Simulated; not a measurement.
# Timings for SiH2Cl2: HF and r²SCAN

SiH2Cl2 has 5 atoms, and is taken here as neutral and with spin multiplicity 1. A run at the r²SCAN-D4/def2-SVP level (64 basis functions) needed 2.8 s, on 1 thread of an AMD EPYC (Zen 3). Every run below took under ten seconds.

Neighbour distances: Si–Cl 2.05 Å. No bond of normal length joins SiCl2, H and H, which come within 0.78 Å. Single points, run with an electronic-structure code. Each one ran with 1 thread of an AMD EPYC (Zen 3).

| Method | Basis | Energy (hartree) | Wall time | Notes |
| --- | --- | --- | --- | --- |
| r²SCAN-D4 | def2-SVP (64 functions) | −1210.65669 | 2.8 s | no search from other starts |
| HF | STO-3G (29 functions) | −1195.95607 | 0.71 s |  |

No ratio is drawn from the two times, since the runs differ in settings.

The r²SCAN-D4/def2-SVP run was launched with `dft run input.yaml --threads 1 --pin off --max-ram 2610MiB --events-out events.jsonl --progress --plain --runs-dir runs`.

Times are wall-clock times, each measured once on a host shared with other jobs, which makes it rough. The program was a development build of December 2026, and later builds may differ in speed. Unless noted, its times include a search for a lower state from other starts. Results belong to these settings; their convergence is not shown here.
